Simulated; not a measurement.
# VO2F at 2 levels of theory: results, times and hardware

The system is a periodic cell of composition VO2F. A run at the r²SCAN level (24 atoms, 5×5×2 k mesh) took 5.0 min, on 1 thread of an Arm Neoverse V1. Every run below took under ten minutes.

Cell: 24 atoms, space group Cc, edges of 5.273, 5.273 and 13.085 Å, angles of 91.5°, 91.5° and 58.6°, 12.94 Å³ per atom. Single points with forces, stress, populations and field gradients, run with an electronic-structure code. Settings: a 5×5×2 k mesh; no spin polarisation. Each one ran with 1 thread of an Arm Neoverse V1.

| Method | Basis | Gap (eV) | Pressure (GPa) | Largest force (eV/Å) | Wall time |
| --- | --- | --- | --- | --- | --- |
| PBE | PAW, 420 eV | 1.34 | −4.6 | 1.327 | 2.6 min |
| r²SCAN | PAW, 500 eV | 1.56 | −9.8 | 1.847 | 5.0 min |

No ratio is drawn from the two times, since the runs differ in settings. The forces show that the atoms are well away from equilibrium.

The r²SCAN run was launched with `dft run input.yaml --threads 1 --pin off --max-ram 2560MiB --backend cpu --events-out ev --progress --plain --runs-dir out`.

Each time is the wall time of a single run on a host shared with other jobs, which makes it rough. The program was a development build of December 2026, and later builds may differ in speed. Gaps are read on the k mesh, which can miss the band edges. The results hold for the settings shown, and need not be converged.
